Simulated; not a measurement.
# The cost of calculations on LuLa3O6

The system is a crystal of composition LuLa3O6. A run at the HSE06 level (10 atoms, 4×4×2 k mesh) took 73 s, on one NVIDIA H100 GPU and 2 threads of an AMD EPYC 7R13 (Zen 3). Every run below took under five minutes.

Cell: 10 atoms, space group Pm, edges of 6.055, 3.915 and 6.589 Å, angles of 90°, 88.5° and 90°, 15.61 Å³ per atom. Single points with forces, stress and bands on a path, run with an electronic-structure code. Settings: no spin polarisation.
- PBE (plane waves to 420 eV with PAW; 4×6×4 mesh): 36 s on 2 threads of an AMD EPYC 7R13 (Zen 3); gap 3.76 eV, pressure 1.9 GPa, largest force 0.128 eV/Å
- r²SCAN (plane waves to 500 eV with PAW; 4×6×4 mesh): 35 s on 2 threads of an AMD EPYC 7R13 (Zen 3); gap 4.19 eV, pressure 0.0 GPa, largest force 0.004 eV/Å
- HSE06 (plane waves to 420 eV with PAW; 4×4×2 mesh; also fields on a grid): 73 s on one NVIDIA H100 GPU and 2 threads of an AMD EPYC 7R13 (Zen 3); gap 5.24 eV, pressure −0.6 GPa, largest force 0.169 eV/Å
- PBE0 (plane waves to 420 eV with PAW; 4×4×2 mesh): 59 s on one NVIDIA H100 GPU and 2 threads of an AMD EPYC 7R13 (Zen 3); gap 5.99 eV, pressure −0.5 GPa, largest force 0.168 eV/Å

No ratio to PBE is drawn for r²SCAN, HSE06 or PBE0, since the runs differ in hardware or settings.

Starting cell: 10 atoms, space group Pm, edges of 6.182, 3.974 and 6.538 Å, angles of 90°, 86.8° and 90°, 16.04 Å³ per atom. Relaxation of cell and atoms, run with an electronic-structure code. Settings: plane waves to 500 eV with PAW; a 4×6×4 k mesh; no spin polarisation. r²SCAN took 4.7 min on 2 threads of an AMD EPYC 7R13 (Zen 3). Result: relaxed volume 15.61 Å³/atom, gap 4.19 eV.

The r²SCAN (relaxation) run was launched with `dft run input.yaml --threads 2 --pin off --max-ram 20275MiB --backend cpu --events-out ev --progress --plain --runs-dir out`.

Each time is the wall time of a single run on a host shared with other jobs, which makes it rough. Other jobs may have used the GPU too. The times of the program are those of a development build of December 2026. Gaps are read on the k mesh, which can miss the band edges. Results belong to these settings; their convergence is not shown here.
